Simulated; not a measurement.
# CH6N2OSn at 11 levels of theory: results, times and hardware

CH6N2OSn has 11 atoms, and is taken here as neutral and with spin multiplicity 1. A run at the CCSD(T)/def2-TZVPP level (258 basis functions) needed 4.8 min, on 4 threads of an Intel Xeon Platinum 8375C (Ice Lake).

Neighbour distances include: Sn–O 2.07 Å, Sn–N 2.44 Å, C–N 1.29 to 1.34 Å, Sn–H 1.79 Å. Single points, run with an electronic-structure code. Settings: core potential. Hardware for each run: 4 threads of an Intel Xeon Platinum 8375C (Ice Lake).

| Method | Basis | Energy (hartree) | Correlation energy (hartree) | HOMO–LUMO gap (eV) | Dipole (D) | Wall time | Notes |
| --- | --- | --- | --- | --- | --- | --- | --- |
| BLYP-D4 | def2-TZVPP (258 functions) | −440.77050 | – | 3.16 | – | 3.3 s |  |
| revPBE-D4 | def2-TZVPP (258 functions) | −440.86701 | – | 3.17 | – | 3.6 s |  |
| B97M-V | def2-TZVPP (258 functions) | −440.81912 | – | 3.53 | – | 12 s |  |
| r²SCAN-D4 | def2-TZVPP (258 functions) | −440.82224 | – | 3.55 | 3.48 | 7.0 s | also forces |
| CAM-B3LYP-D4 | def2-TZVPP (258 functions) | −440.75734 | – | 7.28 | – | 5.0 s |  |
| HSE06-D4 | def2-TZVPP (258 functions) | −440.60117 | – | 4.25 | – | 6.0 s |  |
| PBE0-D4 | def2-TZVPP (258 functions) | −440.61466 | – | 5.01 | – | 4.0 s |  |
| B2PLYP | def2-TZVPP (258 functions) | −440.48106 | – | – | – | 11 s | 8 frozen orbitals |
| MP2 | def2-QZVPP (490 functions) | −440.01533 | −1.42649 | – | – | 37 s | 8 frozen orbitals |
| RPA@PBE | def2-TZVPP (258 functions) | −440.26574 | −1.76091 | – | – | 9.0 s | 8 frozen orbitals |
| CCSD(T) | def2-TZVPP (258 functions) | −439.78822 | −1.21200 | – | – | 4.8 min | 8 frozen orbitals |

With matching settings and hardware, B2PLYP/def2-TZVPP took about 3.3 times as long as BLYP-D4/def2-TZVPP, RPA@PBE/def2-TZVPP about 2.7 times and CCSD(T)/def2-TZVPP about 86 times. No ratio to BLYP-D4/def2-TZVPP is drawn for r²SCAN-D4/def2-TZVPP or MP2/def2-QZVPP, since the runs differ in settings.

Times are wall-clock times, each measured once on a host shared with other jobs, which makes it rough. The times of the program are those of a development build of December 2026. Unless noted, its times include a search for a lower state from other starts. Results belong to these settings; their convergence is not shown here.
